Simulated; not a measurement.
# Timings for Ge2Te2: PBE, CCSD(T) and more

Ge2Te2 has 4 atoms, and is taken here as neutral and with spin multiplicity 5, which need not be its ground state. A run at the CCSD(T)/def2-SVP level (116 basis functions) took 29 s, on 4 threads of an Arm Neoverse V2, building on an earlier run. Every run below took under five minutes.

Neighbour distances: Ge–Te 2.70 Å. Single points, computed with an electronic-structure code. Settings: unrestricted; no search from other starts. Each one ran with 4 threads of an Arm Neoverse V2.

| Method | Basis | Energy (hartree) | Correlation energy (hartree) | Wall time | Notes |
| --- | --- | --- | --- | --- | --- |
| PBE-D4 | def2-TZVP (196 functions) | −4689.43903 | – | 4.4 s | core potential; started from an earlier run |
| r²SCAN-D4 | def2-TZVP (196 functions) | −4690.25166 | – | 12 s | core potential; started from an earlier run |
| HF | STO-3G (90 functions) | −17197.76702 | – | 1.8 s |  |
| HSE06-D4 | def2-TZVP (196 functions) | −4689.56284 | – | 8.0 s | core potential; started from an earlier run |
| PBE0-D4 | def2-TZVP (196 functions) | −4689.56257 | – | 9.5 s | core potential; started from an earlier run |
| ωB97M-V | def2-TZVP (196 functions) | −4689.75485 | – | 96 s | core potential; started from an earlier run |
| MP2 | def2-TZVP (196 functions) | −4686.07211 | −1.32624 | 23 s | 26 frozen orbitals; core potential; started from an earlier run |
| CCSD(T) | def2-SVP (116 functions) | −4684.85321 | −0.65713 | 29 s | 26 frozen orbitals; core potential; started from an earlier run |

No ratio to PBE-D4/def2-TZVP is drawn for the higher levels, because of different settings or a start from an earlier run.

The CCSD(T)/def2-SVP run was launched with `dft run in.yaml --threads 4 --pin off --events-out ev --progress --plain --max-ram 4787MiB`.

Each time is the wall time of a single run on a host shared with other jobs, which makes it rough. The program was a development build of December 2026, and later builds may differ in speed. The results hold for the settings shown, and need not be converged.
